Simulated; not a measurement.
# How long does r²SCAN take for Pt16B?

The system is a supercell of composition Pt16B. A run at the r²SCAN level (17 atoms, 3×3×3 k mesh) took 17 s, on 8 threads of an Intel Xeon Platinum 8488C (Sapphire Rapids).

Cell: 17 atoms, edges of 6.875 Å, angles of 109.5°, 14.72 Å³ per atom. Single points with forces, run with an electronic-structure code. Settings: no spin polarisation. Hardware for each run: 8 threads of an Intel Xeon Platinum 8488C (Sapphire Rapids).

| Method | Basis | k mesh | Gap (eV) | Largest force (eV/Å) | Wall time |
| --- | --- | --- | --- | --- | --- |
| PBE | PAW (an earlier set), 420 eV | 6×6×6 | none | 0.066 | 49 s |
| r²SCAN | PAW (an earlier set), 500 eV | 3×3×3 | none | 0.004 | 17 s |

No ratio is drawn from the two times, since the runs differ in settings.

The r²SCAN run was launched with `dft run input.yaml --threads 8 --pin off --max-ram 18841MiB --backend cpu --events-out ev --progress --plain --runs-dir out`.

Times are wall-clock times, each measured once on a host shared with other jobs, which makes it rough. The times of the program are those of a development build of December 2026. Results belong to these settings; their convergence is not shown here.
